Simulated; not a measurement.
# CH4Si2 at 2 levels of theory: results, times and hardware

CH4Si2 (SMILES C[Si]=[SiH+]) has 7 atoms, and is taken here with a charge of +1 and with spin multiplicity 2. A run at the r²SCAN-D4/def2-SVP level (70 basis functions) needed 0.96 s, on 2 threads of an Intel Xeon 6975P-C (Granite Rapids). Every run below took under ten seconds.

Neighbour distances: Si–Si 2.23 Å, Si–C 1.90 Å, Si–H 1.51 Å, C–H 1.09 to 1.10 Å. Single points, run with an electronic-structure code. Settings: unrestricted. Hardware for each run: 2 threads of an Intel Xeon 6975P-C (Granite Rapids).
- r²SCAN-D4 (def2-SVP, 70 functions; no search from other starts): 0.96 s; energy −618.81933 hartree
- HF (STO-3G, 27 functions): 0.24 s; energy −610.66613 hartree

No cost ratio is given, since the runs differ in settings.

The r²SCAN-D4/def2-SVP run was launched with `dft run input.yaml --threads 2 --pin off --max-ram 4350MiB --events-out events.jsonl --progress --plain --runs-dir runs`.

Each time is the wall time of a single run on a host shared with other jobs, which makes it rough. The times of the program are those of a development build of December 2026. Unless noted, its times include a search for a lower state from other starts. The results hold for the settings shown, and need not be converged.
